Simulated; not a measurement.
# How long does r²SCAN take for CHFSiSn?

CHFSiSn (SMILES F[SiH]=[C]=[Sn]) has 5 atoms, and is taken here as neutral and with spin multiplicity 1. A run at the r²SCAN-D4/def2-SVP level (77 basis functions) took 2.4 s, on 1 thread of an Arm Neoverse V1. Every run below took under ten seconds.

Neighbour distances: Sn–C 1.97 Å, Si–F 1.62 Å, Si–C 1.75 Å, Si–H 1.45 Å. Single points, computed with an electronic-structure code. Each one ran with 1 thread of an Arm Neoverse V1.

| Method | Basis | Energy (hartree) | Wall time | Notes |
| --- | --- | --- | --- | --- |
| r²SCAN-D4 | def2-SVP (77 functions) | −642.08568 | 2.4 s | no search from other starts; core potential |
| HF | STO-3G (47 functions) | −6384.72040 | 0.91 s |  |

No ratio is drawn from the two times, since the runs differ in settings.

The r²SCAN-D4/def2-SVP run was launched with `dft run input.yaml --threads 1 --pin off --max-ram 2610MiB --events-out events.jsonl --progress --plain --runs-dir runs`.

Each time is the wall time of a single run on a host shared with other jobs, which makes it rough. The times of the program are those of a development build of December 2026. Unless noted, its times include a search for a lower state from other starts. The results hold for the settings shown, and need not be converged.
